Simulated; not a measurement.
What PBE and PBE0 cost for TcO3Br

TcO3Br has 5 atoms, and is taken here as neutral and with spin multiplicity 3, which need not be its ground state. A run at the PBE0-D4/def2-TZVP level (181 basis functions) took 37 s, on 2 threads of an Arm Neoverse V1. Every run below took under a minute.

Neighbour distances: Tc–Br 2.38 Å, Tc–O 1.68 Å. Single points, run with an electronic-structure code. Settings: def2-TZVP (181 functions); unrestricted; no search from other starts; core potential. Each one ran with 2 threads of an Arm Neoverse V1.

Method     Energy (hartree)  Wall time  Notes
PBE-D4     −2880.20208       21 s       started from an earlier run
r²SCAN-D4  −2880.68061       49 s       started from an earlier run
PBE0-D4    −2880.17851       37 s

No ratio to PBE-D4 is drawn for r²SCAN-D4 or PBE0-D4, because of different settings or a start from an earlier run.

The PBE0-D4 run was launched with:
    dft run in.yaml --threads 2 --pin off --events-out ev --progress --plain --max-ram 4352MiB

Times are wall-clock times, each measured once on a host shared with other jobs, which makes it rough. The program was a development build of December 2026, and later builds may differ in speed. The results hold for the settings shown, and need not be converged.
